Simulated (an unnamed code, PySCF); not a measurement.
# What r²SCAN and CCSD(T) cost for C5H11NS

C5H11NS (SMILES CC(C)C(S)C=N) has 18 atoms, and is taken here as neutral and with spin multiplicity 1. A run at the CCSD(T)/def2-SVP level (157 basis functions) took 2.4 min in the unnamed code, on 2 threads of an Arm Neoverse N1.

Neighbour distances include: C–S 1.82 Å, C–N 1.26 Å, C–C 1.52 to 1.54 Å, S–H 1.35 Å. Single points, run with the unnamed code. Each run used 2 threads of an Arm Neoverse N1.

| Method | Basis | Energy (hartree) | Correlation energy (hartree) | Wall time | Notes |
| --- | --- | --- | --- | --- | --- |
| MP2 | def2-TZVPP (382 functions) | −649.05580 | −1.24806 | 42 s | 11 frozen orbitals |
| CCSD(T) | def2-SVP (157 functions) | −648.52125 | −1.12763 | 2.4 min | 11 frozen orbitals |

No cost ratio is given, since the runs differ in settings.

Another geometry was used too. Neighbour distances include: C–S 1.83 Å, C–N 1.25 Å, C–C 1.51 to 1.54 Å, S–H 1.33 Å. NMR calculation, computed with PySCF 2.14.0 (with in-house routines). Settings: pcSseg-1 (181 functions); density fitting; continuum solvent, chloroform; mPW1PW91. Result: mean C shielding 123.1 ppm, mean H shielding 28.78 ppm, HOMO–LUMO gap 7.05 eV.

Neighbour distances include: C–S 1.83 Å, C–N 1.25 Å, C–C 1.51 to 1.54 Å, S–H 1.33 Å. Single point, run with the unnamed code. Settings: def2-SVP (157 functions); no search from other starts. r²SCAN-D4 took 7.8 s on 2 threads of an Arm Neoverse N1. Result: energy −649.58997 hartree, HOMO–LUMO gap 5.07 eV.

The CCSD(T)/def2-SVP run was launched with `dft run input.yaml --threads 2 --pin off --max-ram 5220MiB --events-out events.jsonl --progress --plain --runs-dir runs`.

Times are wall-clock times, each measured once on a host shared with other jobs, which makes it rough. The unnamed code was a development build of December 2026, and later builds may differ in speed. Unless noted, its times include a search for a lower state from other starts. Results belong to these settings; their convergence is not shown here.
